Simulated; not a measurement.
# The cost of calculations on TiSe2

TiSe2 has 3 atoms, and is taken here as neutral and with spin multiplicity 3, which need not be its ground state. A run at the PBE0-D4/def2-TZVP level (141 basis functions) took 8.0 s, on 4 threads of an Arm Neoverse V1. Every run below took under ten seconds.

Neighbour distances: Ti–Se 2.21 Å. Single points, run with an electronic-structure code. Settings: def2-TZVP (141 functions); unrestricted; no search from other starts. Each run used 4 threads of an Arm Neoverse V1.
- PBE-D4 (started from an earlier run): 2.8 s; energy −5651.67861 hartree
- r²SCAN-D4 (started from an earlier run): 9.0 s; energy −5652.55607 hartree
- PBE0-D4: 8.0 s; energy −5651.83034 hartree

No ratio to PBE-D4 is drawn for r²SCAN-D4 or PBE0-D4, because of different settings or a start from an earlier run.

The PBE0-D4 run was launched with `dft run in.yaml --threads 4 --pin off --events-out ev --progress --plain --max-ram 3916MiB`.

Each time is the wall time of a single run on a shared host, where other jobs can slow it. The program was a development build of December 2026, and later builds may differ in speed. The results hold for the settings shown, and need not be converged.
